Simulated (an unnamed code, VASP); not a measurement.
# Si64C at 3 levels of theory: results, times and hardware

The system is a supercell of composition Si64C with a charge of −1 per cell. A run at the HSE06 level (65 atoms, 1×1×1 shifted k mesh) needed 90 s in the unnamed code, on one NVIDIA H100 GPU and 2 threads of an AMD EPYC 7R13 (Zen 3).

Cell: 65 atoms, edges of 10.866 Å, angles of 90°, 19.74 Å³ per atom. Single points with forces, populations and analysis of states, run with the unnamed code. Settings: a 1×1×1 shifted k mesh; spin-polarised; symmetry off. Each one ran with one NVIDIA H100 GPU and 2 threads of an AMD EPYC 7R13 (Zen 3).

| Method | Basis | Gap (eV) | Largest force (eV/Å) | Net moment (μB) | Wall time |
| --- | --- | --- | --- | --- | --- |
| r²SCAN | PAW, 500 eV | 0.36 | 0.344 | 1.00 | 15 s |
| HSE06 | PAW, 420 eV | – | 0.398 | – | 90 s |

No cost ratio is given, since the runs differ in settings. At one k point in this cell, the results of HSE06 may be off.

The cell is the same as above. Single point with forces, stress, populations and fields on a grid, computed with VASP 6.6.1. Settings: plane waves to 520 eV with PAW (C, Si); a 1×1×1 shifted k mesh; spin-polarised; symmetry off. PBEsol result: largest force 0.068 eV/Å.

The HSE06 run was launched with `dft run in.yaml --threads 2 --pin off --max-ram 30400MiB --runs-dir r --events-out ev --progress --plain --backend cuda --devices 0, --max-vram 18GiB`.

Each time is the wall time of a single run on a shared host, where other jobs can slow it. Other jobs may have used the GPU too. The unnamed code was a development build of December 2026, and later builds may differ in speed. With spin, its times can include a search for a lower state. Gaps lie between the cell's highest filled and lowest empty level on the k mesh. The results hold for the settings shown, and need not be converged.
